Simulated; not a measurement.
What r²SCAN and CCSD(T) cost for C5H4F3N

C5H4F3N (SMILES N#CC1(C(F)(F)F)CC1) has 13 atoms, and is taken here as neutral and with spin multiplicity 1. A run at the CCSD(T)/def2-SVP level (146 basis functions) finished in 2.3 min, on 2 threads of an Intel Xeon at 2.5 GHz (Skylake/Cascade Lake). Every run below took under five minutes.

Neighbour distances: C–F 1.35 to 1.36 Å, C–N 1.17 Å, C–C 1.44 to 1.53 Å, C–H 1.10 Å. Single points, run with an electronic-structure code. Hardware for each run: 2 threads of an Intel Xeon at 2.5 GHz (Skylake/Cascade Lake).

Method   Basis                       Energy (hartree)  Correlation energy (hartree)  Wall time  Notes
MP2      def2-TZVPP (335 functions)  −546.35509        −1.73000                      48 s       9 frozen orbitals
CCSD(T)  def2-SVP (146 functions)    −545.42437        −1.44734                      2.3 min    9 frozen orbitals

No cost ratio is given, since the runs differ in settings.

Another geometry was used too. Neighbour distances: C–F 1.34 Å, C–N 1.14 Å, C–C 1.43 to 1.51 Å, C–H 1.08 Å. Single point, run with an electronic-structure code. Settings: def2-SVP (146 functions); no search from other starts. r²SCAN-D4 took 6.9 s on 2 threads of an Intel Xeon at 2.5 GHz (Skylake/Cascade Lake). Result: energy −546.50631 hartree, HOMO–LUMO gap 7.57 eV.

The CCSD(T)/def2-SVP run was launched with:
    dft run input.yaml --threads 2 --pin off --max-ram 5220MiB --events-out events.jsonl --progress --plain --runs-dir runs

Times are wall-clock times, each measured once on a shared host, where other jobs can slow it. The program was a development build of December 2026, and later builds may differ in speed. Unless noted, its times include a search for a lower state from other starts. Results belong to these settings; their convergence is not shown here.
